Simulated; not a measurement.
# C3H4OS: results and run times by method

C3H4OS (SMILES C#CS.C=O) has 9 atoms, and is taken here as neutral and with spin multiplicity 1. A run at the CCSD(T)/6-31G* level (87 basis functions) finished in 10 s, on 1 thread of an Intel Xeon at 2.7 GHz.

Neighbour distances include: C–S 1.68 Å, C–O 1.20 Å, C–C 1.20 Å, S–H 1.35 Å. No bond of normal length joins C2H2S and CH2O, which come within 1.98 Å. Single points, run with an electronic-structure code. Settings: 6-31G* (87 functions). Each one ran with 1 thread of an Intel Xeon at 2.7 GHz.

| Method | Energy (hartree) | Correlation energy (hartree) | Wall time | Notes |
| --- | --- | --- | --- | --- |
| BLYP-D3(BJ) | −589.94288 | – | 1.9 s |  |
| PBE-D4 | −589.59145 | – | 1.7 s |  |
| B97M-V | −589.86797 | – | 8.1 s |  |
| r²SCAN-D3(BJ)-ATM | −589.84872 | – | 2.6 s |  |
| HF | −588.18515 | – | 1.0 s |  |
| B3LYP | −590.01065 | – | 2.6 s |  |
| revPBE0-D3(BJ) | −589.84929 | – | 2.9 s |  |
| ωB97M-V | −589.89365 | – | 7.5 s |  |
| B2PLYP | −589.65150 | – | 3.6 s | 9 frozen orbitals |
| MP2 | −588.85756 | −0.67241 | 1.5 s | 9 frozen orbitals |
| RPA@PBE | −589.20039 | −1.05930 | 2.7 s | 9 frozen orbitals |
| CCSD(T) | −588.92309 | −0.73793 | 10 s | 9 frozen orbitals |

At the same numerical settings on the same kind of machine, B2PLYP took about 2.1 times as long as PBE-D4, MP2 about 0.87 times and RPA@PBE about 1.6 times. A ratio under one can come from fewer iterations or a quieter host. No ratio to PBE-D4 is drawn for CCSD(T), since the runs differ in settings. MP2 gives 91 % of the correlation energy of CCSD(T).

The CCSD(T) run was launched with `dft run molecule.yaml --threads 1 --pin off --max-ram 2610MiB --events-out events.jsonl --progress --plain --runs-dir runs`.

Each time is the wall time of a single run on a host shared with other jobs, which makes it rough. The times of the program are those of a development build of December 2026. Unless noted, its times include a search for a lower state from other starts. The results hold for the settings shown, and need not be converged.
